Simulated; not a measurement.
# TaN2H5SO at 8 levels of theory: results, times and hardware

TaN2H5SO has 10 atoms, and is taken here with a charge of +1 and with spin multiplicity 2. A run at the CCSD(T)/def2-TZVPP level (261 basis functions) finished in 35 s, on one NVIDIA H100 GPU and 2 threads of an AMD EPYC 7R13 (Zen 3).

Neighbour distances include: Ta–S 2.17 Å, Ta–O 1.90 Å, Ta–N 1.97 Å, O–H 0.96 Å. Single points, run with an electronic-structure code. Settings: unrestricted; core potential.

| Method | Basis | Energy (hartree) | Correlation energy (hartree) | Wall time | Hardware | Notes |
| --- | --- | --- | --- | --- | --- | --- |
| PBE-D4 | def2-TZVPP (261 functions) | −642.60083 | – | 71 s | 2 threads, AMD EPYC 7R13 (Zen 3) |  |
| r²SCAN-D4 | def2-TZVPP (261 functions) | −642.84478 | – | 2.3 min | 2 threads, AMD EPYC 7R13 (Zen 3) |  |
| B3LYP-D4 | def2-TZVPP (261 functions) | −642.97881 | – | 2.0 min | 2 threads, AMD EPYC 7R13 (Zen 3) |  |
| PBE0-D4 | def2-TZVPP (261 functions) | −642.56853 | – | 87 s | 2 threads, AMD EPYC 7R13 (Zen 3) |  |
| ωB97M-V | def2-TZVPP (261 functions) | −642.74111 | – | 2.2 min | 2 threads, AMD EPYC 7R13 (Zen 3) |  |
| B2PLYP | def2-TZVPP (261 functions) | −642.55221 | – | 2.0 min | 2 threads, AMD EPYC 7R13 (Zen 3) | 8 frozen orbitals |
| MP2 | def2-QZVPP (472 functions) | −641.93645 | −1.31756 | 19 s | 1 × NVIDIA H100 + 2 threads, AMD EPYC 7R13 (Zen 3) | 8 frozen orbitals |
| CCSD(T) | def2-TZVPP (261 functions) | −641.87481 | −1.27694 | 35 s | 1 × NVIDIA H100 + 2 threads, AMD EPYC 7R13 (Zen 3) | 8 frozen orbitals |

No ratio to PBE-D4/def2-TZVPP is drawn for the higher levels, because of different hardware or settings or searches for a lower state.

The CCSD(T)/def2-TZVPP run was launched with `dft run in.yaml --threads 2 --pin off --events-out ev --progress --plain --max-ram 32768MiB --backend cuda --devices 0, --max-vram 18GiB`.

Each time is the wall time of a single run on a shared host, where other jobs can slow it. Other jobs may have used the GPU too. The program was a development build of December 2026, and later builds may differ in speed. Unless noted, its times include a search for a lower state from other starts. The results hold for the settings shown, and need not be converged.
